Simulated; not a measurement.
# How long does r²SCAN take for AlN2H3S?

AlN2H3S (SMILES N=S=[N][AlH2]) has 7 atoms, and is taken here as neutral and with spin multiplicity 1. A run at the r²SCAN-D4/def2-SVP level (79 basis functions) finished in 1.1 s, on 2 threads of an Arm Neoverse V2.

Neighbour distances: N–S 1.52 to 1.53 Å, Al–N 1.76 Å, Al–H 1.54 Å, N–H 1.01 Å. Single points, computed with an electronic-structure code. Each one ran with 2 threads of an Arm Neoverse V2.
- r²SCAN-D4 (def2-SVP, 79 functions; no search from other starts): 1.1 s; energy −751.46687 hartree
- HF (STO-3G, 31 functions): 0.10 s; energy −741.20620 hartree

No cost ratio is given, since the runs differ in settings.

The r²SCAN-D4/def2-SVP run was launched with `dft run input.yaml --threads 2 --pin off --max-ram 4350MiB --events-out events.jsonl --progress --plain --runs-dir runs`.

Each time is the wall time of a single run on a host shared with other jobs, which makes it rough. The times of the program are those of a development build of December 2026. Unless noted, its times include a search for a lower state from other starts. Results belong to these settings; their convergence is not shown here.
